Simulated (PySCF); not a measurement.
# Timings for C5H5AlO2: B97-2 and PBE0

C5H5AlO2 (SMILES C#CC1=C[O][AlH2-][O+]=C1) has 13 atoms, and is taken here as neutral and with spin multiplicity 1. An NMR calculation at the PBE0/pcSseg-1 level (168 basis functions) took 23 s in PySCF, on 1 thread of an Arm Neoverse V2.

Neighbour distances include: Al–O 1.82 Å, C–O 1.26 Å, C–C 1.20 to 1.42 Å, Al–H 1.54 Å. NMR calculations, computed with PySCF 2.14.0 (with in-house routines). Settings: density fitting. Each one ran with 1 thread of an Arm Neoverse V2.

| Method | Basis | Mean C shielding (ppm) | Mean H shielding (ppm) | HOMO–LUMO gap (eV) | Wall time | Notes |
| --- | --- | --- | --- | --- | --- | --- |
| B97-2 | aug-cc-pVDZ (233 functions) | 72.1 | 25.96 | 4.27 | 26 s | continuum solvent, water |
| PBE0 | pcSseg-1 (168 functions) | 52.8 | 25.88 | 4.45 | 23 s | also field gradients, a triplet excitation and fields on a grid |

No ratio is drawn from the two times, since the runs differ in settings.

Times are wall-clock times, each measured once on a shared host, where other jobs can slow it. The results hold for the settings shown, and need not be converged.
